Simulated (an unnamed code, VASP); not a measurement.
# GdRe at 4 levels of theory: results, times and hardware

The system is a crystal of composition GdRe. A run at the HSE06 level (2 atoms, 6×6×6 k mesh) took 69 s in the unnamed code, on 2 threads of an Arm Neoverse V2, building on an earlier run.

Cell: 2 atoms, space group Pm-3m, edges of 3.475 Å, angles of 90°, 20.99 Å³ per atom. Single points with forces, stress and populations, run with the unnamed code. Settings: plane waves to 420 eV with PAW. Hardware for each run: 2 threads of an Arm Neoverse V2.
- PBE+U (8×8×8 mesh; U = 6 eV on Gd; no spin polarisation): 9.1 s; no gap, pressure −1.5 GPa
- HSE06 (6×6×6 mesh; spin-polarised; started from an earlier run; also fields on a grid): 69 s; no gap, pressure 0.0 GPa, net moment 5.72 μB

No cost ratio is given, since the runs differ in settings.

Another cell: 2 atoms, space group Pm-3m, edges of 3.460 Å, angles of 90°, 20.71 Å³ per atom. Single points with populations, computed with VASP 6.6.1. Settings: spin-polarised.
- PBE (plane waves to 600 eV with PAW (Gd, Re); 16×16×16 mesh): no gap, pressure 0.0 GPa, net moment 6.32 μB
- r²SCAN (plane waves to 520 eV with PAW (Gd, Re); 10×10×10 mesh): no gap, pressure 0.2 GPa, net moment 6.03 μB

The HSE06 run was launched with `dft run input.yaml --threads 2 --pin off --max-ram 2662MiB --backend cpu --events-out ev --progress --plain --runs-dir out`.

Each time is the wall time of a single run on a shared host, where other jobs can slow it. The times of the unnamed code are those of a development build of December 2026. With spin, its times can include a search for a lower state. The results hold for the settings shown, and need not be converged.
